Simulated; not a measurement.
# What PBEsol and r²SCAN cost for Mg3Zn13Te16

The system is a periodic cell of composition Mg3Zn13Te16. A run at the r²SCAN level (64 atoms, 1×1×1 shifted k mesh) finished in 11 s, on one NVIDIA H100 GPU and 4 threads of an AMD EPYC 7R13 (Zen 3). Every run below took under a minute.

Cell: 64 atoms, edges of 12.273 Å, angles of 90°, 28.88 Å³ per atom. Single point with forces, populations and analysis of states, computed with an electronic-structure code. Settings: plane waves to 500 eV with PAW; a 1×1×1 shifted k mesh; no spin polarisation; symmetry off. r²SCAN took 11 s on one NVIDIA H100 GPU and 4 threads of an AMD EPYC 7R13 (Zen 3). Result: gap 2.71 eV, largest force 0.091 eV/Å.

Starting cell: 64 atoms, space group P1, edges of 12.274 Å, angles of 90°, 28.89 Å³ per atom. Relaxation of the atoms and part of the cell, computed with an electronic-structure code. Further output: populations. Settings: plane waves to 420 eV with PAW; a 1×1×1 shifted k mesh; no spin polarisation; symmetry off. PBEsol took 9.4 s on one NVIDIA H100 GPU and 4 threads of an AMD EPYC 7R13 (Zen 3). Result: relaxed volume 28.88 Å³/atom, gap 2.19 eV.

The r²SCAN run was launched with `dft run in.yaml --threads 4 --pin off --max-ram 42750MiB --runs-dir r --events-out ev --progress --plain --backend cuda --devices 0, --max-vram 37GiB`.

Times are wall-clock times, each measured once on a host shared with other jobs, which makes it rough. Other jobs may have used the GPU too. The times of the program are those of a development build of December 2026. Gaps are read on the k mesh, which can miss the band edges. The results hold for the settings shown, and need not be converged.
